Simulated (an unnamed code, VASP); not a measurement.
The cost of calculations on Mg2SO

The system is a crystal of composition Mg2SO. A run at the G₀W₀@PBE level (4 atoms, 4×4×4 k mesh) took 14 min in the unnamed code, on 2 threads of an Arm Neoverse V1.

Cell: 4 atoms, space group P-4m2, edges of 3.675, 3.675 and 4.884 Å, angles of 90°, 16.49 Å³ per atom. Single points, run with the unnamed code. Settings: no spin polarisation.

Method      Basis                                k mesh  Gap (eV)  Pressure (GPa)  Largest force (eV/Å)  Correlation energy (eV/atom)  Wall time  Hardware                                            Notes
PBE         PAW, 420 eV                          8×8×6   1.64      2.0             0.011                 –                             3.9 s      2 threads, Arm Neoverse V2                          also forces, stress and bands on a path
r²SCAN      PAW, 500 eV                          6×6×4   2.19      0.0             0.001                 –                             4.0 s      2 threads, Arm Neoverse V2                          also forces and stress
HSE06       PAW, 420 eV                          4×4×4   2.68      −0.1            0.010                 –                             20 s       4 threads, Arm Neoverse V1                          also forces, stress and bands on a path
RPA@PBE     norm-conserving potentials, 1240 eV  4×4×2   –         –               –                     −10.214                       7.1 min    1 × NVIDIA H100 + 2 threads, AMD EPYC 7R13 (Zen 3)  response to 258 eV, extrapolated
G₀W₀@HSE06  PAW, 420 eV                          4×4×4   3.90      –               –                     –                             4.6 min    2 threads, Arm Neoverse V1                          248 empty bands; screening to 140 eV; contour deformation
G₀W₀@LDA    PAW, 420 eV                          4×4×4   3.20      –               –                     –                             3.0 min    2 threads, Arm Neoverse V1                          248 empty bands; screening to 140 eV; contour deformation
G₀W₀@PBE    PAW, 420 eV                          4×4×4   3.35      –               –                     –                             14 min     2 threads, Arm Neoverse V1                          455 empty bands; screening to 210 eV; contour deformation

No ratio to PBE is drawn for the higher levels, since the runs differ in hardware or settings. The 3.90 eV of G₀W₀@HSE06 is a quasiparticle gap; its starting point has 2.68 eV.

The cell is the same as above. Single points, computed with VASP 6.6.1. Settings: a 4×4×4 k mesh; no spin polarisation.

Method    Basis                            Gap (eV)  Pressure (GPa)  Largest force (eV/Å)  Hardware                                               Notes
PBE       PAW (Mg, O, S), 520 eV           1.61      1.8             0.018                 1 MPI rank, Intel Xeon Platinum 8259CL (Cascade Lake)  also forces and stress
r²SCAN    PAW (Mg, O, S), 520 eV           2.16      −0.4            0.011                 1 MPI rank, Intel Xeon Platinum 8259CL (Cascade Lake)  also forces and stress
HSE06     PAW (Mg, O, S), 520 eV           2.65      −0.2            0.005                 1 MPI rank, Intel Xeon Platinum 8259CL (Cascade Lake)  also forces and stress
G₀W₀@PBE  PAW (Mg_GW, O_GW, S_GW), 500 eV  3.37      –               –                     1 MPI rank, AMD EPYC (Zen 5)                           256 bands; screening to 140 eV; PRECFOCK = Fast

From PBE to HSE06 the gap goes from 1.61 to 2.65 eV. The 3.37 eV of G₀W₀@PBE is a quasiparticle gap; its starting point has 1.61 eV.

Starting cell: 4 atoms, space group P-4m2, edges of 3.686, 3.686 and 4.985 Å, angles of 90°, 16.93 Å³ per atom. Relaxation of cell and atoms, computed with VASP 6.6.1. Settings: plane waves to 600 eV with PAW (Mg, O, S); a 6×6×6 k mesh; no spin polarisation; r²SCAN with 1 MPI rank on an AMD EPYC 7R43 (Zen 3). Result: relaxed volume 16.40 Å³/atom, gap 2.15 eV.

The G₀W₀@PBE (unnamed code) run was launched with:
    dft run input.yaml --threads 2 --pin off --max-ram 3686MiB --backend cpu --events-out ev --progress --plain --runs-dir out

Each time is the wall time of a single run on a host shared with other jobs, which makes it rough. Other jobs may have used the GPU too. The times of the unnamed code are those of a development build of December 2026. Gaps are read on the k mesh, which can miss the band edges. Results belong to these settings; their convergence is not shown here.
